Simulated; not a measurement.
# Timings for Zn16Se16O: PBE, HSE06 and more

The system is a supercell of composition Zn16Se16O with a charge of −2 per cell. A run at the HSE06 level (33 atoms, 1×1×1 shifted k mesh) took 21 s, on one NVIDIA H100 GPU and 2 threads of an AMD EPYC 7R13 (Zen 3). Every run below took under a minute.

Cell: 33 atoms, edges of 9.812 Å, angles of 109.5°, 22.04 Å³ per atom. Single points with forces, run with an electronic-structure code. Settings: no spin polarisation. Each one ran with one NVIDIA H100 GPU and 2 threads of an AMD EPYC 7R13 (Zen 3).
- LDA (plane waves to 420 eV with PAW (an earlier set); 1×1×1 shifted mesh): 8.7 s; gap 2.71 eV, largest force 0.330 eV/Å
- PBE (plane waves to 420 eV with PAW (an earlier set); 2×2×2 shifted mesh): 6.0 s; gap 2.76 eV, largest force 0.037 eV/Å
- r²SCAN (plane waves to 500 eV with PAW (an earlier set); 1×1×1 shifted mesh): 4.8 s; gap 3.33 eV, largest force 0.276 eV/Å
- HSE06 (plane waves to 420 eV with PAW (an earlier set); 1×1×1 shifted mesh): 21 s; gap 4.05 eV, largest force 0.276 eV/Å

No ratio to PBE is drawn for r²SCAN or HSE06, since the runs differ in settings. From LDA to HSE06 the gap goes from 2.71 to 4.05 eV.

Each time is the wall time of a single run on a shared host, where other jobs can slow it. Other jobs may have used the GPU too. The program was a development build of December 2026, and later builds may differ in speed. Gaps lie between the cell's highest filled and lowest empty level on the k mesh. The 1×1×1 mesh is coarse, and a denser one would cost more. The results hold for the settings shown, and need not be converged.
